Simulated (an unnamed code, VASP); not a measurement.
# How long does r²SCAN take for RbLuS2?

The system is a crystal of composition RbLuS2. A relaxation of cell and atoms at the r²SCAN+rVV10 level (8 atoms, 4×4×4 k mesh) took 1.8 min in the unnamed code, on 4 threads of an Arm Neoverse V1.

Starting cell: 8 atoms, space group I-42d, edges of 7.101 Å, angles of 117.9°, 117.9° and 93.6°, 32.57 Å³ per atom. Relaxation of cell and atoms, run with the unnamed code. Further output: fields on a grid. Settings: plane waves to 500 eV with PAW; a 4×4×4 k mesh; no spin polarisation. r²SCAN+rVV10 took 1.8 min on 4 threads of an Arm Neoverse V1. Result: relaxed volume 32.25 Å³/atom, gap 3.53 eV.

The cell is the same as at the start above. Single point with forces and stress, computed with VASP 6.6.1. Settings: plane waves to 600 eV with PAW (Lu, Rb_sv, S); a 6×6×6 k mesh; no spin polarisation; PBEsol. Result: gap 3.10 eV, pressure 0.1 GPa, largest force 0.024 eV/Å.

The r²SCAN+rVV10 run was launched with `dft run input.yaml --threads 4 --pin off --max-ram 4608MiB --backend cpu --events-out ev --progress --plain --runs-dir out`.

Times are wall-clock times, each measured once on a host shared with other jobs, which makes it rough. The unnamed code was a development build of December 2026, and later builds may differ in speed. Gaps are read on the k mesh, which can miss the band edges. Results belong to these settings; their convergence is not shown here.
